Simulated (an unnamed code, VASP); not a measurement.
# HfCr2: results and run times by method

The system is a crystal of composition HfCr2. A relaxation of cell and atoms at the r²SCAN level (6 atoms, 10×10×10 k mesh) took 2.7 min in the unnamed code, on 1 thread of an Arm Neoverse V1.

Starting cell: 6 atoms, space group Fd-3m, edges of 5.017 Å, angles of 60°, 14.89 Å³ per atom. Relaxation of cell and atoms, computed with the unnamed code. Settings: plane waves to 500 eV with PAW; a 10×10×10 k mesh; no spin polarisation. r²SCAN took 2.7 min on 1 thread of an Arm Neoverse V1. Result: relaxed volume 14.63 Å³/atom, no gap.

Another cell: 6 atoms, space group Fd-3m, edges of 4.985 Å, angles of 60°, 14.59 Å³ per atom. Single point, run with VASP 6.6.1. Settings: plane waves to 500 eV with PAW (Cr_pv, Hf_pv); an 8×8×8 k mesh; no spin polarisation; PBEsol. Result: no gap, pressure −4.4 GPa.

The r²SCAN run was launched with `dft run input.yaml --threads 1 --pin off --max-ram 2560MiB --backend cpu --events-out ev --progress --plain --runs-dir out`.

Each time is the wall time of a single run on a shared host, where other jobs can slow it. The times of the unnamed code are those of a development build of December 2026. Results belong to these settings; their convergence is not shown here.
